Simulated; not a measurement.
The cost of calculations on AgPH2S

AgPH2S has 5 atoms, and is taken here as neutral and with spin multiplicity 1. A run at the r²SCAN-D4/def2-SVP level (77 basis functions) needed 2.5 s, on 1 thread of an Arm Neoverse V1. Every run below took under ten seconds.

Neighbour distances: Ag–P 2.32 Å, P–S 1.91 Å, Ag–H 1.57 Å. Single points, run with an electronic-structure code. Each one ran with 1 thread of an Arm Neoverse V1.

Method     Basis                    Energy (hartree)  Wall time  Notes
r²SCAN-D4  def2-SVP (77 functions)  −887.41228        2.5 s      no search from other starts; core potential
HF         STO-3G (47 functions)    −5877.74003       1.1 s

No ratio is drawn from the two times, since the runs differ in settings.

The r²SCAN-D4/def2-SVP run was launched with:
    dft run input.yaml --threads 1 --pin off --max-ram 2610MiB --events-out events.jsonl --progress --plain --runs-dir runs

Times are wall-clock times, each measured once on a shared host, where other jobs can slow it. The program was a development build of December 2026, and later builds may differ in speed. Unless noted, its times include a search for a lower state from other starts. The results hold for the settings shown, and need not be converged.
